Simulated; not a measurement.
# C5H8N2 at 3 levels of theory: results, times and hardware

C5H8N2 (SMILES Cc1[nH]ccc1N) has 15 atoms, and is taken here as neutral and with spin multiplicity 1. A run at the CCSD(T)/def2-SVP level (138 basis functions) took 57 s, on 2 threads of an Intel Xeon at 2.5 GHz (Skylake/Cascade Lake).

Neighbour distances: C–N 1.36 to 1.41 Å, C–C 1.38 to 1.48 Å, N–H 1.01 to 1.02 Å, C–H 1.09 to 1.10 Å. Single points, computed with an electronic-structure code. Hardware for each run: 2 threads of an Intel Xeon at 2.5 GHz (Skylake/Cascade Lake).

| Method | Basis | Energy (hartree) | Correlation energy (hartree) | Wall time | Notes |
| --- | --- | --- | --- | --- | --- |
| MP2 | def2-TZVPP (329 functions) | −304.22309 | −1.23290 | 29 s | 7 frozen orbitals |
| CCSD(T) | def2-SVP (138 functions) | −303.74916 | −1.09463 | 57 s | 7 frozen orbitals |

No cost ratio is given, since the runs differ in settings.

Another geometry was used too. Neighbour distances: C–N 1.36 to 1.40 Å, C–C 1.37 to 1.49 Å, N–H 1.01 Å, C–H 1.07 to 1.09 Å. Single point, computed with an electronic-structure code. Settings: def2-SVP (138 functions); no search from other starts. r²SCAN-D4 took 5.4 s on 2 threads of an Intel Xeon at 2.5 GHz (Skylake/Cascade Lake). Result: energy −304.44181 hartree, HOMO–LUMO gap 4.85 eV.

The CCSD(T)/def2-SVP run was launched with `dft run input.yaml --threads 2 --pin off --max-ram 5220MiB --events-out events.jsonl --progress --plain --runs-dir runs`.

Each time is the wall time of a single run on a host shared with other jobs, which makes it rough. The program was a development build of December 2026, and later builds may differ in speed. Unless noted, its times include a search for a lower state from other starts. Results belong to these settings; their convergence is not shown here.
